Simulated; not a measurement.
# CH6BFO: results and run times by method

CH6BFO has 10 atoms, and is taken here as neutral and with spin multiplicity 1. A geometry optimisation at the PBE0-D4/6-31G* level (72 basis functions) needed 88 s, on 1 thread of an Arm Neoverse V1. Every run below took under five minutes.

Neighbour distances at the start include: B–O 1.36 Å, B–C 1.59 Å, F–H 0.93 Å, O–H 0.96 Å. No bond of normal length joins CH5BO and HF, which come within 2.22 Å. Geometry optimisation, run with an electronic-structure code. Settings: 6-31G* (72 functions). PBE0-D4 took 88 s on 1 thread of an Arm Neoverse V1. Result: energy −241.40692 hartree, dipole 3.49 D.

Neighbour distances at the start include: B–O 1.37 Å, B–C 1.57 Å, F–H 0.94 Å, O–H 0.98 Å. No bond of normal length joins CH5BO and HF, which come within 1.86 Å. Geometry optimisation, run with an electronic-structure code. Settings: 6-31G* (72 functions). PBE took 27 s on 1 thread of an Arm Neoverse V1. Result: energy −241.37236 hartree, dipole 2.11 D.

The PBE0-D4 run was launched with `dft run input.yaml --threads 1 --pin off --max-ram 2048MiB --backend cpu --events-out ev --progress --plain --runs-dir out`.

Each time is the wall time of a single run on a host shared with other jobs, which makes it rough. The program was a development build of December 2026, and later builds may differ in speed. Unless noted, its times include a search for a lower state from other starts. Results belong to these settings; their convergence is not shown here.
